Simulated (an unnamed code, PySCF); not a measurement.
# The cost of calculations on C2HAlO

C2HAlO (SMILES O=C=[CH][Al]) has 5 atoms, and is taken here as neutral and with spin multiplicity 1. A run at the CCSD(T)/def2-TZVPP level (149 basis functions) took 25 s in the unnamed code, on 1 thread of an Arm Neoverse V1.

Neighbour distances: Al–C 1.99 Å, C–O 1.17 Å, C–C 1.31 Å, C–H 1.09 Å. Single points, run with the unnamed code. Hardware for each run: 1 thread of an Arm Neoverse V1.
- PBE0 (def2-TZVPD, 166 functions; also forces): 5.4 s; energy −394.20771 hartree, HOMO–LUMO gap 4.57 eV, dipole 1.80 D
- CCSD(T) (def2-TZVPP, 149 functions; 8 frozen orbitals): 25 s; energy −393.75818 hartree, correlation energy −0.62780 hartree

No ratio is drawn from the two times, since the runs differ in settings.

Another geometry was used too. Neighbour distances: Al–C 1.99 Å, C–O 1.16 Å, C–C 1.31 Å, C–H 1.10 Å. Single points, run with PySCF 2.14.0 (with in-house routines). Settings: ma-def2-TZVP (152 functions); density fitting. Each one ran with 1 thread of an Arm Neoverse V1.
- BLYP-D3(BJ): energy −394.49016 hartree, HOMO–LUMO gap 2.95 eV, dipole 1.79 D
- B3LYP-D3(BJ): energy −394.52970 hartree, HOMO–LUMO gap 4.24 eV, dipole 1.86 D

The CCSD(T)/def2-TZVPP run was launched with `dft run input.yaml --threads 1 --pin off --max-ram 2610MiB --events-out events.jsonl --progress --plain --runs-dir runs`.

Each time is the wall time of a single run on a shared host, where other jobs can slow it. The unnamed code was a development build of December 2026, and later builds may differ in speed. Unless noted, its times include a search for a lower state from other starts. The results hold for the settings shown, and need not be converged.
